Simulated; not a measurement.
# How long does CCSDT(Q) take for B2HS?

B2HS has 4 atoms, and is taken here with a charge of +1 and with spin multiplicity 5, which need not be its ground state. A run at the CCSDT(Q)/cc-pVDZ level (51 basis functions) took 44 s, on 1 thread of an Arm Neoverse V1. Every run below took under a minute.

Neighbour distances: B–S 1.76 Å, B–B 1.52 Å, S–H 1.35 Å. Single points, run with an electronic-structure code. Settings: cc-pVDZ (51 functions); unrestricted. Hardware for each run: 1 thread of an Arm Neoverse V1.

| Method | Energy (hartree) | Correlation energy (hartree) | Wall time | Notes |
| --- | --- | --- | --- | --- |
| PBE | −447.67603 | – | 2.3 s |  |
| B97M-V | −447.85733 | – | 5.5 s |  |
| r²SCAN | −447.87824 | – | 3.3 s |  |
| HF | −447.00967 | – | 0.48 s |  |
| B3LYP | −447.94827 | – | 1.7 s |  |
| PBE0 | −447.72298 | – | 1.7 s |  |
| ωB97M-V | −447.87837 | – | 7.5 s |  |
| B2PLYP | −447.72918 | – | 2.1 s | 7 frozen orbitals |
| RPA@PBE | −447.38347 | −0.39306 | 3.9 s | 7 frozen orbitals |
| BCCD | −447.24375 | −0.23407 | 3.5 s | 7 frozen orbitals |
| CCSD(T) | −447.25166 | −0.24198 | 3.2 s | 7 frozen orbitals |
| CCSDT(Q) | −447.25365 | −0.24398 | 44 s | 7 frozen orbitals |

No ratio to PBE is drawn for the higher levels, because of searches for a lower state. CCSDT(Q) lies 1.99 millihartree below CCSD(T).

The CCSDT(Q) run was launched with `dft run in.yaml --threads 1 --pin off --events-out ev --progress --plain --max-ram 2393MiB`.

Each time is the wall time of a single run on a host shared with other jobs, which makes it rough. The program was a development build of December 2026, and later builds may differ in speed. Unless noted, its times include a search for a lower state from other starts. Results belong to these settings; their convergence is not shown here.
